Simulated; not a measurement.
Mg2H2: results and run times by method

Mg2H2 has 4 atoms, and is taken here as neutral and with spin multiplicity 1. A run at the CCSD(T)/def2-TZVPP level (92 basis functions) needed 3.7 s, on 2 threads of an Arm Neoverse V1.

Neighbour distances: Mg–Mg 3.46 Å, Mg–H 1.71 Å. Single points, run with an electronic-structure code. Settings: def2-TZVPP (92 functions). Each run used 2 threads of an Arm Neoverse V1.

Method     Energy (hartree)  Correlation energy (hartree)  HOMO–LUMO gap (eV)  Wall time  Notes
PBE-D4     −401.05342        –                             –                   0.60 s
r²SCAN-D4  −401.24215        –                             –                   1.6 s
B3LYP-D4   −401.36234        –                             –                   1.0 s
PBE0-D4    −401.09141        –                             4.24                0.90 s
ωB97M-V    −401.27591        –                             –                   3.6 s
CCSD(T)    −400.78235        −0.44687                      –                   3.7 s      2 frozen orbitals

At the same numerical settings on the same kind of machine, ωB97M-V took about 2.3 times as long as r²SCAN-D4, and CCSD(T) about 2.3 times. No ratio to r²SCAN-D4 is drawn for PBE0-D4, because of a very short run.

The CCSD(T) run was launched with:
    dft run in.yaml --threads 2 --pin off --events-out ev --progress --plain --max-ram 4352MiB

Each time is the wall time of a single run on a shared host, where other jobs can slow it. The times of the program are those of a development build of December 2026. Unless noted, its times include a search for a lower state from other starts. Results belong to these settings; their convergence is not shown here.
